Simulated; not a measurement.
# The cost of calculations on CH2BrInSi

CH2BrInSi has 6 atoms, and is taken here as neutral and with spin multiplicity 1. A run at the r²SCAN-D4/def2-SVP level (100 basis functions) needed 6.3 s, on 1 thread of an AMD EPYC 7R43 (Zen 3). Every run below took under ten seconds.

Neighbour distances include: In–Br 2.84 Å, In–C 2.51 Å, Si–Br 2.53 Å, Si–C 1.74 Å. Single points, run with an electronic-structure code. Each one ran with 1 thread of an AMD EPYC 7R43 (Zen 3).
- r²SCAN-D4 (def2-SVP, 100 functions; no search from other starts; core potential): 6.3 s; energy −3092.64394 hartree
- HF (STO-3G, 61 functions): 2.4 s; energy −8551.58274 hartree

No cost ratio is given, since the runs differ in settings.

The r²SCAN-D4/def2-SVP run was launched with `dft run input.yaml --threads 1 --pin off --max-ram 2610MiB --events-out events.jsonl --progress --plain --runs-dir runs`.

Times are wall-clock times, each measured once on a host shared with other jobs, which makes it rough. The times of the program are those of a development build of December 2026. Unless noted, its times include a search for a lower state from other starts. The results hold for the settings shown, and need not be converged.
